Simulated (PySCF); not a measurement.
ZrHI3 at 9 levels of theory: results, times and hardware

ZrHI3 has 5 atoms, and is taken here as neutral and with spin multiplicity 1. A run at the CCSD(T)/def2-SVP level (114 basis functions) took 5.2 min in PySCF, on 2 threads of an Intel Xeon Platinum 8259CL (Cascade Lake). Every run below took under ten minutes.

Neighbour distances: Zr–I 2.68 Å, Zr–H 1.82 Å. Single points, computed with PySCF 2.14.0. Settings: density fitting; core potential. Each one ran with 2 threads of an Intel Xeon Platinum 8259CL (Cascade Lake).

Method     Basis                       Energy (hartree)  Correlation energy (hartree)  HOMO–LUMO gap (eV)  Dipole (D)  Wall time  Notes
PBE-D4     def2-TZVPP (220 functions)  −940.96063        –                             3.27                0.67        38 s
SVWN5      def2-TZVPP (220 functions)  −939.64552        –                             3.21                0.65        30 s
r²SCAN-D4  def2-TZVPP (220 functions)  −941.35648        –                             3.67                0.57        48 s
B3LYP-D4   def2-TZVPP (220 functions)  −941.29405        –                             4.66                0.55        20 s
PBE0-D4    def2-TZVPP (220 functions)  −941.01203        –                             5.07                0.51        20 s
ωB97M-V    def2-TZVPP (220 functions)  −940.83417        –                             8.99                0.40        1.7 min
PBE-QIDH   def2-TZVPP (220 functions)  −940.49450        –                             –                   –           22 s       12 frozen orbitals
MP2        def2-TZVPP (220 functions)  −939.15028        −1.84369                      –                   –           9.6 s      12 frozen orbitals
CCSD(T)    def2-SVP (114 functions)    −937.90621        −0.64503                      –                   –           5.2 min    12 frozen orbitals

With matching settings and hardware, ωB97M-V/def2-TZVPP took about 2.7 times as long as PBE-D4/def2-TZVPP, PBE-QIDH/def2-TZVPP about 0.58 times and MP2/def2-TZVPP about 0.25 times. A ratio under one can come from fewer iterations or a quieter host. No ratio to PBE-D4/def2-TZVPP is drawn for CCSD(T)/def2-SVP, since the runs differ in settings.

The CCSD(T)/def2-SVP run was launched with:
    python input.py

Times are wall-clock times, each measured once on a host shared with other jobs, which makes it rough. Results belong to these settings; their convergence is not shown here.
